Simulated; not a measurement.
# Timings for C2H8AlNS: r²SCAN, CCSD(T) and more

C2H8AlNS has 13 atoms, and is taken here as neutral and with spin multiplicity 1. A run at the CCSD(T)/def2-SVP level (118 basis functions) took 6.3 s, on 2 threads of an Intel Xeon 6975P-C (Granite Rapids).

Neighbour distances include: Al–S 2.22 Å, Al–N 2.03 Å, Al–C 1.95 Å, C–N 1.52 Å. Single points, computed with an electronic-structure code. Each one ran with 2 threads of an Intel Xeon 6975P-C (Granite Rapids).

| Method | Basis | Energy (hartree) | Correlation energy (hartree) | HOMO–LUMO gap (eV) | Dipole (D) | Wall time | Notes |
| --- | --- | --- | --- | --- | --- | --- | --- |
| PBE0 | def2-SVPD (175 functions) | −775.75836 | – | 6.54 | 4.05 | 4.2 s | also forces |
| MP2 | def2-TZVPP (289 functions) | −775.24877 | −0.82865 | – | – | 6.0 s | 13 frozen orbitals |
| CCSD(T) | def2-SVP (118 functions) | −774.78483 | −0.73977 | – | – | 6.3 s | 13 frozen orbitals |

No ratio to PBE0/def2-SVPD is drawn for MP2/def2-TZVPP or CCSD(T)/def2-SVP, since the runs differ in settings.

Another geometry was used too. Neighbour distances include: Al–S 2.20 Å, Al–N 2.05 Å, Al–C 1.98 to 2.00 Å, C–N 1.53 Å. Single point, run with an electronic-structure code. Settings: def2-SVP (118 functions); no search from other starts. r²SCAN-D4 took 1.3 s on 2 threads of an Intel Xeon 6975P-C (Granite Rapids). Result: energy −776.01503 hartree, HOMO–LUMO gap 5.98 eV.

The CCSD(T)/def2-SVP run was launched with `dft run input.yaml --threads 2 --pin off --max-ram 5220MiB --events-out events.jsonl --progress --plain --runs-dir runs`.

Times are wall-clock times, each measured once on a host shared with other jobs, which makes it rough. The program was a development build of December 2026, and later builds may differ in speed. Unless noted, its times include a search for a lower state from other starts. Results belong to these settings; their convergence is not shown here.
